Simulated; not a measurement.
# C4H5 at 6 levels of theory: results, times and hardware

C4H5 (SMILES C#C[CH-]C) has 9 atoms, and is taken here with a charge of −1 and with spin multiplicity 1. A run at the CCSD(T)/def2-TZVPPD level (233 basis functions) finished in 1.9 min, on 2 threads of an Intel Xeon 6975P-C (Granite Rapids). Every run below took under five minutes.

Neighbour distances: C–C 1.28 to 1.50 Å, C–H 1.09 to 1.10 Å. Single points, run with an electronic-structure code. Settings: def2-TZVPPD (233 functions). Each run used 2 threads of an Intel Xeon 6975P-C (Granite Rapids).
- PBE-D4: 1.4 s; energy −155.19949 hartree
- r²SCAN-D4: 2.2 s; energy −155.30640 hartree
- B3LYP-D4: 2.0 s; energy −155.42458 hartree
- PBE0-D4: 1.9 s; energy −155.21028 hartree, HOMO–LUMO gap 3.36 eV
- ωB97M-V: 6.0 s; energy −155.32430 hartree
- CCSD(T) (4 frozen orbitals): 1.9 min; energy −155.05159 hartree, correlation energy −0.73118 hartree

At the same numerical settings on the same kind of machine, r²SCAN-D4 took about 1.6 times as long as PBE-D4, ωB97M-V about 4.1 times and CCSD(T) about 80 times. The highest filled level lies above zero in at least one run, where the extra charge is then held only by the finite basis.

The CCSD(T) run was launched with `dft run in.yaml --threads 2 --pin off --events-out ev --progress --plain --max-ram 4352MiB`.

Each time is the wall time of a single run on a shared host, where other jobs can slow it. The program was a development build of December 2026, and later builds may differ in speed. Unless noted, its times include a search for a lower state from other starts. The results hold for the settings shown, and need not be converged.
